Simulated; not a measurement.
# Timings for AlSiNH4Br: HF and r²SCAN

AlSiNH4Br (SMILES [SiH]=[NH+][AlH2-][Br]) has 8 atoms, and is taken here as neutral and with spin multiplicity 2. A run at the r²SCAN-D4/def2-SVP level (102 basis functions) finished in 4.5 s, on 2 threads of an Arm Neoverse V1. Every run below took under ten seconds.

Neighbour distances include: Al–Br 2.28 Å, Si–N 1.65 Å, Al–N 1.96 Å, Si–H 1.47 Å. Single points, computed with an electronic-structure code. Settings: unrestricted. Each run used 2 threads of an Arm Neoverse V1.

| Method | Basis | Energy (hartree) | Wall time | Notes |
| --- | --- | --- | --- | --- |
| r²SCAN-D4 | def2-SVP (102 functions) | −3162.63279 | 4.5 s | no search from other starts |
| HF | STO-3G (45 functions) | −3125.35944 | 0.80 s |  |

No cost ratio is given, since the runs differ in settings. ⟨S²⟩ of the unrestricted determinant reaches 1.23, against 0.75 for a pure spin state.

The r²SCAN-D4/def2-SVP run was launched with `dft run input.yaml --threads 2 --pin off --max-ram 4350MiB --events-out events.jsonl --progress --plain --runs-dir runs`.

Times are wall-clock times, each measured once on a shared host, where other jobs can slow it. The times of the program are those of a development build of December 2026. Unless noted, its times include a search for a lower state from other starts. Results belong to these settings; their convergence is not shown here.
